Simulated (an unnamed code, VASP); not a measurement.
# Ru at 2 levels of theory: results, times and hardware

The system is a periodic cell of composition Ru. A relaxation of the atoms and part of the cell at the r²SCAN level (2 atoms, 8×5×36 k mesh) finished in 21 s in the unnamed code, on 8 threads of an Arm Neoverse V2.

Starting cell: 2 atoms, edges of 4.163, 6.765 and 2.588 Å, angles of 159°, 90° and 90°, 13.07 Å³ per atom. Relaxation of the atoms and part of the cell, run with the unnamed code. Settings: plane waves to 500 eV with PAW; an 8×5×36 k mesh; no spin polarisation. r²SCAN took 21 s on 8 threads of an Arm Neoverse V2. Result: relaxed volume 12.85 Å³/atom, no gap.

Another cell: 2 atoms, edges of 4.197, 6.831 and 2.610 Å, angles of 159.4°, 90° and 90°, 13.14 Å³ per atom. Single point with forces, stress and fields on a grid, run with VASP 6.6.1. Settings: plane waves to 500 eV with PAW (Ru_pv); an 8×5×36 k mesh; no spin polarisation; PBE with 1 MPI rank on an Intel Xeon Platinum 8259CL (Cascade Lake). Result: no gap, pressure 17.9 GPa, largest force 0.007 eV/Å.

The r²SCAN run was launched with `dft run input.yaml --threads 8 --pin off --max-ram 20480MiB --backend cpu --events-out ev --progress --plain --runs-dir out`.

Times are wall-clock times, each measured once on a host shared with other jobs, which makes it rough. The times of the unnamed code are those of a development build of December 2026. The 8×5×36 mesh is coarse, and a denser one would cost more. Results belong to these settings; their convergence is not shown here.
